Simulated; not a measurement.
# C10H16CuNO2 at 2 levels of theory: results, times and hardware

C10H16CuNO2 has 30 atoms, and is taken here with a charge of −1 and with spin multiplicity 2. A run at the PBE0-D4/def2-SVP level (293 basis functions) took 28 s, on 4 threads of an Arm Neoverse V2. Every run below took under a minute.

Neighbour distances include: Cu–O 1.95 Å, Cu–C 1.79 Å, C–O 1.27 Å, C–N 1.18 to 1.43 Å. Single points, computed with an electronic-structure code. Settings: def2-SVP (293 functions); unrestricted; no search from other starts. Hardware for each run: 4 threads of an Arm Neoverse V2.

| Method | Energy (hartree) | Wall time | Notes |
| --- | --- | --- | --- |
| PBE-D4 | −2234.81309 | 18 s | started from an earlier run |
| PBE0-D4 | −2234.84747 | 28 s |  |

No ratio is drawn from the two times, since the runs differ in settings. The highest filled level lies above zero in at least one run, where the extra charge is then held only by the finite basis.

The PBE0-D4 run was launched with `dft run in.yaml --threads 4 --pin off --events-out ev --progress --plain --max-ram 6963MiB`.

Each time is the wall time of a single run on a shared host, where other jobs can slow it. The program was a development build of December 2026, and later builds may differ in speed. The results hold for the settings shown, and need not be converged.
